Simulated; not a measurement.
# Timings for CClCuO: PBE, PBE0 and more

CClCuO has 4 atoms, and is taken here with a charge of −1 and with spin multiplicity 2. A run at the PBE0-D4/def2-TZVPD level (171 basis functions) needed 17 s, on 4 threads of an Arm Neoverse V2, building on an earlier run. Every run below took under a minute.

Neighbour distances: Cu–Cl 2.06 Å, Cu–C 1.77 Å, C–O 1.13 Å. Single points, computed with an electronic-structure code. Settings: def2-TZVPD (171 functions); unrestricted; no search from other starts; started from an earlier run. Hardware for each run: 4 threads of an Arm Neoverse V2.

| Method | Energy (hartree) | Wall time |
| --- | --- | --- |
| PBE-D4 | −2213.67417 | 31 s |
| r²SCAN-D4 | −2214.12434 | 30 s |
| PBE0-D4 | −2213.69302 | 17 s |

No ratio to PBE-D4 is drawn for r²SCAN-D4 or PBE0-D4, because of a start from an earlier run. The highest filled level lies above zero in at least one run, where the extra charge is then held only by the finite basis.

The PBE0-D4 run was launched with `dft run in.yaml --threads 4 --pin off --events-out ev --progress --plain --max-ram 3916MiB`.

Each time is the wall time of a single run on a host shared with other jobs, which makes it rough. The times of the program are those of a development build of December 2026. The results hold for the settings shown, and need not be converged.
